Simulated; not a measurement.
# What PBE and PBE0 cost for CH3CuN2S

CH3CuN2S has 8 atoms, and is taken here with a charge of +1 and with spin multiplicity 2. A run at the PBE0-D4/def2-TZVP level (193 basis functions) needed 40 s, on 2 threads of an AMD EPYC 7R13 (Zen 3), building on an earlier run. Every run below took under five minutes.

Neighbour distances: Cu–N 1.79 to 1.92 Å, C–S 1.61 Å, C–N 1.20 Å, N–H 1.03 Å. Single points, run with an electronic-structure code. Settings: def2-TZVP (193 functions); unrestricted; no search from other starts; started from an earlier run. Each one ran with 2 threads of an AMD EPYC 7R13 (Zen 3).
- PBE-D4: 21 s; energy −2187.42317 hartree
- r²SCAN-D4: 70 s; energy −2187.88195 hartree
- PBE0-D4: 40 s; energy −2187.43840 hartree

No ratio to PBE-D4 is drawn for r²SCAN-D4 or PBE0-D4, because of a start from an earlier run.

The PBE0-D4 run was launched with `dft run in.yaml --threads 2 --pin off --events-out ev --progress --plain --max-ram 32768MiB --backend cpu`.

Times are wall-clock times, each measured once on a shared host, where other jobs can slow it. The times of the program are those of a development build of December 2026. Results belong to these settings; their convergence is not shown here.
